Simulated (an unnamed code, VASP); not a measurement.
# The cost of calculations on In12Se11

The system is a supercell of composition In12Se11 with a charge of +1 per cell.

Cell: 23 atoms, edges of 7.947, 11.921 and 8.447 Å, angles of 76.4°, 76.4° and 60°, 29.00 Å³ per atom. Single points with forces, computed with the unnamed code. Settings: a 1×1×1 shifted k mesh; spin-polarised; total moment held.

| Method | Basis | Gap (eV) | Largest force (eV/Å) | Net moment (μB) | Wall time | Hardware |
| --- | --- | --- | --- | --- | --- | --- |
| LDA | PAW (an earlier set), 420 eV | 0.19 | 0.157 | 1.00 | 2.0 s | 1 × NVIDIA H100 + 2 threads, AMD EPYC 7R13 (Zen 3) |
| PBEsol | PAW (an earlier set), 550 eV | 0.28 | 0.021 | 1.00 | 2.0 s | 1 × NVIDIA H100 + 2 threads, AMD EPYC 7R13 (Zen 3) |
| r²SCAN | PAW (an earlier set), 500 eV | 0.52 | 0.181 | 1.00 | 25 s | 8 threads, Arm Neoverse V1 |
| r²SCAN | PAW (an earlier set), 500 eV | 0.52 | 0.181 | 1.00 | 2.8 s | 1 × NVIDIA H100 + 2 threads, AMD EPYC 7R13 (Zen 3) |

No ratio to LDA is drawn for r²SCAN (CPU) or r²SCAN (GPU), since the runs differ in hardware or settings.

Cell: 23 atoms, edges of 7.947, 11.921 and 8.447 Å, angles of 76.4°, 76.4° and 60°, 29.00 Å³ per atom. Its atoms' positions may differ from those above. Single points with forces, stress and populations, computed with VASP 6.6.1. Settings: plane waves to 400 eV with PAW (In_d, Se); spin-polarised; total moment held.

| Method | k mesh | Largest force (eV/Å) | Net moment (μB) | Hardware | Notes |
| --- | --- | --- | --- | --- | --- |
| PBEsol | 1×1×1 | 0.386 | 1.00 | 1 MPI rank, Intel Xeon |  |
| HSE06 | 1×1×1 shifted | 0.215 | 1.00 | 1 MPI rank, AMD EPYC (Zen 5) | PRECFOCK = Fast; symmetry off; also field gradients |

HSE06 includes a first step with PBE.

Each step of the HSE06 run was launched with `mpirun -np 1 vasp_std > vasp.out`.

Each time is the wall time of a single run on a host shared with other jobs, which makes it rough. Other jobs may have used the GPU too. The unnamed code was a development build of December 2026, and later builds may differ in speed. With spin, its times can include a search for a lower state. Gaps lie between the cell's highest filled and lowest empty level on the k mesh. The 1×1×1 mesh is coarse, and a denser one would cost more. The results hold for the settings shown, and need not be converged.
